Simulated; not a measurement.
# Al17N16: results and run times by method

The system is a supercell of composition Al17N16 with a charge of +2 per cell. A run at the HSE06 level (33 atoms, 1×1×1 shifted k mesh) needed 19 s, on one NVIDIA H100 GPU and 2 threads of an AMD EPYC 7R13 (Zen 3), building on an earlier run. Every run below took under a minute.

Cell: 33 atoms, edges of 6.260, 6.260 and 10.035 Å, angles of 90°, 90° and 120°, 10.32 Å³ per atom. Single points with forces, run with an electronic-structure code. Settings: a 1×1×1 shifted k mesh; spin-polarised; total moment held. Each run used one NVIDIA H100 GPU and 2 threads of an AMD EPYC 7R13 (Zen 3).
- LDA (plane waves to 420 eV with PAW (an earlier set)): 2.7 s; gap 0.61 eV, largest force 0.188 eV/Å, net moment 1.00 μB
- PBE (plane waves to 550 eV with PAW (an earlier set)): 2.5 s; gap 0.95 eV, largest force 0.013 eV/Å, net moment 1.00 μB
- r²SCAN (plane waves to 500 eV with PAW (an earlier set)): 3.2 s; gap 1.67 eV, largest force 0.238 eV/Å, net moment 1.00 μB
- HSE06 (plane waves to 420 eV with PAW (an earlier set); started from an earlier run; also populations, field gradients and analysis of states): 19 s; gap 2.07 eV, largest force 0.260 eV/Å, net moment 1.00 μB

No ratio to PBE is drawn for r²SCAN or HSE06, since the runs differ in settings. The gap is 1.46 eV wider with HSE06 than with LDA.

Each time is the wall time of a single run on a shared host, where other jobs can slow it. Other jobs may have used the GPU too. The program was a development build of December 2026, and later builds may differ in speed. With spin, its times can include a search for a lower state. Gaps lie between the cell's highest filled and lowest empty level on the k mesh. The 1×1×1 mesh is coarse, and a denser one would cost more. Results belong to these settings; their convergence is not shown here.
